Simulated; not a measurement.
# C2H4ClSi: results and run times by method

C2H4ClSi has 8 atoms, and is taken here as neutral and with spin multiplicity 2. A run at the MP2/def2-SVP level (84 basis functions) finished in 1.8 s, on 1 thread of an Intel Xeon Platinum 8375C (Ice Lake). Every run below took under a minute.

Neighbour distances include: C–Cl 1.78 Å, Si–C 1.82 to 1.91 Å, C–C 1.47 Å, Si–H 1.49 Å. Single points, computed with an electronic-structure code. Settings: def2-SVP (84 functions); unrestricted. Hardware for each run: 1 thread of an Intel Xeon Platinum 8375C (Ice Lake).
- PBE: 2.1 s; energy −827.45508 hartree
- HF: 1.8 s; energy −826.08963 hartree
- B3LYP: 3.6 s; energy −827.93165 hartree
- ωB97M-V: 13 s; energy −827.81180 hartree
- MP2 (12 frozen orbitals): 1.8 s; energy −826.56781 hartree, correlation energy −0.47817 hartree

No ratio to PBE is drawn for B3LYP, ωB97M-V or MP2, because of searches for a lower state.

The MP2 run was launched with `dft run run.yaml --threads 1 --pin off --max-ram 3480MiB --events-out events.jsonl --progress --plain --runs-dir runs`.

Each time is the wall time of a single run on a host shared with other jobs, which makes it rough. The program was a development build of December 2026, and later builds may differ in speed. Unless noted, its times include a search for a lower state from other starts. Results belong to these settings; their convergence is not shown here.
